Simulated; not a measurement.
# The cost of calculations on InBGeSiH4

InBGeSiH4 has 8 atoms, and is taken here as neutral and with spin multiplicity 1. A run at the r²SCAN-D4/def2-SVP level (110 basis functions) took 1.4 s, on 2 threads of an Intel Xeon 6975P-C (Granite Rapids).

Neighbour distances include: In–Si 2.94 Å, Ge–Si 2.84 Å, B–Ge 2.20 Å, B–Si 1.93 Å. No bond of normal length joins InBGeSiH2, H and H, which come within 2.21 Å. Single points, run with an electronic-structure code. Each one ran with 2 threads of an Intel Xeon 6975P-C (Granite Rapids).

| Method | Basis | Energy (hartree) | HOMO–LUMO gap (eV) | Wall time | Notes |
| --- | --- | --- | --- | --- | --- |
| r²SCAN-D4 | def2-SVP (110 functions) | −2583.43071 | 1.91 | 1.4 s | no search from other starts; core potential |
| HF | STO-3G (63 functions) | −8046.63751 | – | 0.60 s |  |

No ratio is drawn from the two times, since the runs differ in settings.

The r²SCAN-D4/def2-SVP run was launched with `dft run input.yaml --threads 2 --pin off --max-ram 4350MiB --events-out events.jsonl --progress --plain --runs-dir runs`.

Times are wall-clock times, each measured once on a shared host, where other jobs can slow it. The times of the program are those of a development build of December 2026. Unless noted, its times include a search for a lower state from other starts. Results belong to these settings; their convergence is not shown here.
